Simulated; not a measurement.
# MgBH: results and run times by method

MgBH has 3 atoms, and is taken here as neutral and with spin multiplicity 1. A run at the CCSD(T)/def2-QZVPP level (150 basis functions) needed 13 s, on 1 thread of an Arm Neoverse V1. Every run below took under five minutes.

Neighbour distances: Mg–B 2.25 Å, Mg–H 1.70 Å. Single points, run with an electronic-structure code. Settings: def2-QZVPP (150 functions). Each run used 1 thread of an Arm Neoverse V1.

| Method | Energy (hartree) | Correlation energy (hartree) | Wall time | Notes |
| --- | --- | --- | --- | --- |
| BLYP | −225.34540 | – | 29 s | unrestricted |
| PBE | −225.17576 | – | 25 s | unrestricted |
| B97M-V | −225.31291 | – | 79 s | unrestricted |
| r²SCAN | −225.30069 | – | 49 s | unrestricted |
| HF | −224.72746 | – | 12 s | unrestricted |
| B3LYP | −225.37647 | – | 20 s | unrestricted |
| PBE0 | −225.20127 | – | 12 s | unrestricted |
| ωB97M-V | −225.31249 | – | 43 s | unrestricted |
| B2PLYP | −225.20462 | – | 16 s | 6 frozen orbitals; unrestricted |
| CCSD(T) | −224.84794 | −0.14804 | 13 s | 6 frozen orbitals |

No ratio to PBE is drawn for the higher levels, because of different settings or searches for a lower state. ⟨S²⟩ of the unrestricted determinant reaches 0.95, against 0.00 for a pure spin state.

The CCSD(T) run was launched with `dft run in.yaml --threads 1 --pin off --events-out ev --progress --plain --max-ram 2393MiB`.

Each time is the wall time of a single run on a host shared with other jobs, which makes it rough. The times of the program are those of a development build of December 2026. Unless noted, its times include a search for a lower state from other starts. The results hold for the settings shown, and need not be converged.
